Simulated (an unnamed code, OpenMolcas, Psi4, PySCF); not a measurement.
GeS at 19 levels of theory: results, times and hardware

GeS has 2 atoms, and is taken here with a charge of −1 and with spin multiplicity 2. A run at the CCSD(T)/aug-cc-pVTZ level (109 basis functions) needed 53 s in the unnamed code, on 1 thread of an Arm Neoverse V1.

Neighbour distances: Ge–S 2.01 Å. Single points, computed with the unnamed code. Settings: unrestricted. Each run used 1 thread of an Arm Neoverse V1.

Method    Basis                        Energy (hartree)  Correlation energy (hartree)  Wall time  Notes
PBE       aug-cc-pVTZ (109 functions)  −2474.82340       –                             76 s
revPBE    aug-cc-pVTZ (109 functions)  −2475.07451       –                             58 s
r²SCAN    aug-cc-pVTZ (109 functions)  −2475.26795       –                             2.7 min
HF        aug-cc-pVTZ (109 functions)  −2472.99768       –                             17 s
B3LYP     aug-cc-pVTZ (109 functions)  −2475.37061       –                             51 s
HSE06     aug-cc-pVTZ (109 functions)  −2474.89738       –                             71 s
ωB97M-V   aug-cc-pVTZ (109 functions)  −2475.17121       –                             1.9 min
B2PLYP    aug-cc-pVTZ (109 functions)  −2474.79615       –                             23 s       14 frozen orbitals
MP2       aug-cc-pVTZ (109 functions)  −2473.34051       −0.34283                      15 s       14 frozen orbitals
RPA@PBE   aug-cc-pVTZ (109 functions)  −2473.53786       −0.57366                      1.8 min    14 frozen orbitals
CCSD(T)   aug-cc-pVTZ (109 functions)  −2473.37998       −0.38229                      53 s       14 frozen orbitals
CCSDT     STO-3G (27 functions)        −2444.78213       −0.06544                      2.4 s      14 frozen orbitals
CCSDT(Q)  STO-3G (27 functions)        −2444.78207       −0.06538                      5.1 s      14 frozen orbitals
full CI   STO-3G (27 functions)        −2444.78173       –                             1.5 s      14 frozen orbitals

No ratio to PBE/aug-cc-pVTZ is drawn for the higher levels, because of different settings or searches for a lower state. The highest filled level lies above zero in at least one run, where the extra charge is then held only by the finite basis. ⟨S²⟩ of the unrestricted determinant reaches 1.04, against 0.75 for a pure spin state. MP2/aug-cc-pVTZ gives 90 % of the correlation energy of CCSD(T)/aug-cc-pVTZ. The T1 diagnostic reaches 0.049, so coupled cluster is less dependable here than usual.

The geometry is the same as above. Single points, computed with Psi4 1.11. Settings: aug-cc-pVTZ (109 functions); unrestricted.

Method  Energy (hartree)  Correlation energy (hartree)  Hardware                                               Notes
BLYP    −2475.36878       –                             1 thread, Intel Xeon Platinum 8259CL (Cascade Lake)
TPSS    −2475.29806       –                             1 thread, Intel Xeon Platinum 8259CL (Cascade Lake)
HF      −2472.99768       –                             1 thread, Intel Xeon 6975P-C (Granite Rapids)          also forces
HSE06   −2474.91647       –                             1 thread, Intel Xeon 6975P-C (Granite Rapids)          also forces
B2PLYP  −2474.79615       –                             1 thread, Intel Xeon Platinum 8488C (Sapphire Rapids)  14 frozen orbitals; density fitting for correlation
MP2     −2473.34051       −0.34283                      1 thread, Intel Xeon 6975P-C (Granite Rapids)          14 frozen orbitals
MP3     −2473.35516       −0.35748                      1 thread, Intel Xeon Platinum 8375C (Ice Lake)         14 frozen orbitals
CCSD    −2473.35810       −0.36042                      1 thread, Intel Xeon Platinum 8259CL (Cascade Lake)    14 frozen orbitals

No ratio to BLYP is drawn for the higher levels, since the runs differ in hardware or settings. The highest filled level lies above zero in at least one run, where the extra charge is then held only by the finite basis. MP2 gives 95 % of the correlation energy of CCSD.

The geometry is the same as above. Single points, run with PySCF 2.14.0. Settings: aug-cc-pVTZ (109 functions); unrestricted.

Method   Energy (hartree)  Correlation energy (hartree)  Hardware                   Notes
PBE      −2474.82340       –                             1 thread, Arm Neoverse V1
r²SCAN   −2475.26795       –                             1 thread, Arm Neoverse V1
B3LYP    −2475.37061       –                             1 thread, Arm Neoverse V1
B2PLYP   −2474.79615       –                             1 thread, Arm Neoverse V2  14 frozen orbitals
CCSD(T)  −2473.37998       −0.38229                      1 thread, Arm Neoverse V1  14 frozen orbitals

The highest filled level lies above zero in at least one run, where the extra charge is then held only by the finite basis.

The geometry is the same as above. Single points, computed with OpenMolcas 26.06. Settings: aug-cc-pVTZ (109 functions); unrestricted. Each run used 1 thread of an Arm Neoverse V1.

Method  Energy (hartree)
PBE     −2474.82339
r²SCAN  −2475.26781
HF      −2472.99768
PBE0    −2474.90389

The highest filled level lies above zero in at least one run, where the extra charge is then held only by the finite basis.

The CCSD(T)/aug-cc-pVTZ (unnamed code) run was launched with:
    dft run molecule.yaml --threads 1 --pin off --max-ram 3480MiB --events-out events.jsonl --progress --plain --runs-dir runs

Each time is the wall time of a single run on a host shared with other jobs, which makes it rough. The unnamed code was a development build of December 2026, and later builds may differ in speed. Unless noted, its times include a search for a lower state from other starts. Results belong to these settings; their convergence is not shown here.
